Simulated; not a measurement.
# What PBE and CCSD(T) cost for C2H6BF

C2H6BF has 10 atoms, and is taken here as neutral and with spin multiplicity 1. A run at the CCSD(T)/def2-TZVPP level (208 basis functions) needed 23 s, on 4 threads of an Intel Xeon Platinum 8375C (Ice Lake). Every run below took under a minute.

Neighbour distances: B–C 1.39 to 1.52 Å, F–H 0.95 Å, C–H 1.09 to 1.10 Å. No bond of normal length joins C2H5B and HF, which come within 1.98 Å. The geometry need not be a minimum. Single points, run with an electronic-structure code. Each one ran with 4 threads of an Intel Xeon Platinum 8375C (Ice Lake).

| Method | Basis | Energy (hartree) | Correlation energy (hartree) | HOMO–LUMO gap (eV) | Wall time | Notes |
| --- | --- | --- | --- | --- | --- | --- |
| BLYP-D4 | def2-TZVPP (208 functions) | −204.50902 | – | – | 0.95 s |  |
| PBE-D4 | def2-TZVPP (208 functions) | −204.31390 | – | – | 0.95 s |  |
| B97M-V | def2-TZVPP (208 functions) | −204.53964 | – | – | 3.1 s |  |
| r²SCAN-D4 | def2-TZVPP (208 functions) | −204.45150 | – | – | 1.6 s |  |
| HF | STO-3G (26 functions) | −200.58048 | – | – | 0.10 s |  |
| B3LYP-D4 | def2-TZVPP (208 functions) | −204.58594 | – | – | 1.1 s |  |
| PBE0-D4 | def2-TZVPP (208 functions) | −204.33194 | – | 5.82 | 1.2 s |  |
| ωB97M-V | def2-TZVPP (208 functions) | −204.47159 | – | – | 3.0 s |  |
| PBE-QIDH | def2-TZVPP (208 functions) | −204.29850 | – | – | 2.1 s | 4 frozen orbitals |
| MP2 | def2-QZVPP (408 functions) | −204.16617 | −0.76410 | – | 8.0 s | 4 frozen orbitals |
| RPA@PBE | def2-TZVPP (208 functions) | −204.51650 | −1.16119 | – | 2.1 s | 4 frozen orbitals |
| CCSD(T) | def2-TZVPP (208 functions) | −204.16312 | −0.77058 | – | 23 s | 4 frozen orbitals |

At the same numerical settings on the same kind of machine, PBE-QIDH/def2-TZVPP took about 0.69 times as long as B97M-V/def2-TZVPP, RPA@PBE/def2-TZVPP about 0.70 times and CCSD(T)/def2-TZVPP about 7.4 times. A ratio under one can come from fewer iterations or a quieter host. No ratio to B97M-V/def2-TZVPP is drawn for MP2/def2-QZVPP, since the runs differ in settings.

The CCSD(T)/def2-TZVPP run was launched with `dft run in.yaml --threads 4 --pin off --events-out ev --progress --plain --max-ram 9574MiB`.

Each time is the wall time of a single run on a host shared with other jobs, which makes it rough. The program was a development build of December 2026, and later builds may differ in speed. Unless noted, its times include a search for a lower state from other starts. Results belong to these settings; their convergence is not shown here.
